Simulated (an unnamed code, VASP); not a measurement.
# Sc4Al10 at 2 levels of theory: results, times and hardware

The system is a slab of composition Sc4Al10. A relaxation of the atoms at the r²SCAN level (14 atoms, 9×6×1 k mesh) needed 7.9 min in the unnamed code, on 1 thread of an Intel Xeon at 2.7 GHz.

Starting cell: 14 atoms, edges of 4.086, 5.778 and 23.667 Å, angles of 90°. Relaxation of the atoms, computed with the unnamed code. Settings: plane waves to 500 eV with PAW; a 9×6×1 k mesh; no spin polarisation. r²SCAN took 7.9 min on 1 thread of an Intel Xeon at 2.7 GHz. Result: no gap.

Another structure of this composition: 14 atoms, edges of 4.105, 5.806 and 13.709 Å, angles of 90°. Single point with forces and stress, run with VASP 6.6.1. Settings: plane waves to 520 eV with PAW (Al, Sc_sv); a 9×6×1 k mesh; no spin polarisation; PBE. Result: no gap, largest force 0.401 eV/Å.

A busy host probably lengthened the run of PBE.

The r²SCAN run was launched with `dft run input.yaml --threads 1 --pin off --max-ram 2560MiB --backend cpu --events-out ev --progress --plain --runs-dir out`.

Each time is the wall time of a single run on a shared host, where other jobs can slow it. The times of the unnamed code are those of a development build of December 2026. The 9×6×1 mesh is coarse, and a denser one would cost more. Results belong to these settings; their convergence is not shown here.
